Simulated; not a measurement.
# C12H14CrN2O4S2: results and run times by method

C12H14CrN2O4S2 has 35 atoms, and is taken here as neutral and with spin multiplicity 3, which need not be its ground state. A run at the PBE0-D4/def2-TZVP level (761 basis functions) needed 11 s, on one NVIDIA H100 GPU and 4 threads of an AMD EPYC 7R13 (Zen 3).

Neighbour distances include: Cr–O 1.97 Å, Cr–N 1.96 Å, C–S 1.62 Å, C–O 1.27 Å. Single points, computed with an electronic-structure code. Settings: def2-TZVP (761 functions); unrestricted; no search from other starts; density fitting. Each one ran with one NVIDIA H100 GPU and 4 threads of an AMD EPYC 7R13 (Zen 3).
- PBE-D4 (started from an earlier run): 7.0 s; energy −2715.98193 hartree
- r²SCAN-D4 (started from an earlier run): 11 s; energy −2717.00335 hartree
- PBE0-D4: 11 s; energy −2716.02413 hartree

No ratio to PBE-D4 is drawn for r²SCAN-D4 or PBE0-D4, because of different settings or a start from an earlier run. ⟨S²⟩ of the unrestricted determinant reaches 2.69, against 2.00 for a pure spin state.

The PBE0-D4 run was launched with `dft run in.yaml --threads 4 --pin off --events-out ev --progress --plain --max-ram 46080MiB --backend cuda --devices 0, --max-vram 37GiB`.

Times are wall-clock times, each measured once on a shared host, where other jobs can slow it. Other jobs may have used the GPU too. The program was a development build of December 2026, and later builds may differ in speed. Results belong to these settings; their convergence is not shown here.
